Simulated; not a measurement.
# The cost of calculations on B3N4H6Br

B3N4H6Br (SMILES NN1BNB(Br)NB1) has 14 atoms, and is taken here as neutral and with spin multiplicity 1. A run at the CCSD(T)/def2-SVP level (160 basis functions) needed 2.4 min, on 2 threads of an Arm Neoverse V2. Every run below took under five minutes.

Neighbour distances include: B–Br 1.95 Å, N–N 1.43 Å, B–N 1.42 to 1.43 Å, N–H 1.01 to 1.02 Å. Single points, computed with an electronic-structure code. Each run used 2 threads of an Arm Neoverse V2.
- MP2 (def2-TZVPP, 349 functions; 16 frozen orbitals): 24 s; energy −2869.51936 hartree, correlation energy −1.38143 hartree
- CCSD(T) (def2-SVP, 160 functions; 16 frozen orbitals): 2.4 min; energy −2868.70681 hartree, correlation energy −1.21472 hartree

No cost ratio is given, since the runs differ in settings.

Another geometry was used too. Neighbour distances include: B–Br 1.90 Å, N–N 1.43 Å, B–N 1.41 to 1.42 Å, N–H 1.01 to 1.02 Å. Single point, computed with an electronic-structure code. Settings: def2-SVP (160 functions); no search from other starts. r²SCAN-D4 took 5.1 s on 2 threads of an Arm Neoverse V2. Result: energy −2870.86992 hartree, HOMO–LUMO gap 4.65 eV.

The CCSD(T)/def2-SVP run was launched with `dft run input.yaml --threads 2 --pin off --max-ram 5220MiB --events-out events.jsonl --progress --plain --runs-dir runs`.

Each time is the wall time of a single run on a host shared with other jobs, which makes it rough. The program was a development build of December 2026, and later builds may differ in speed. Unless noted, its times include a search for a lower state from other starts. The results hold for the settings shown, and need not be converged.
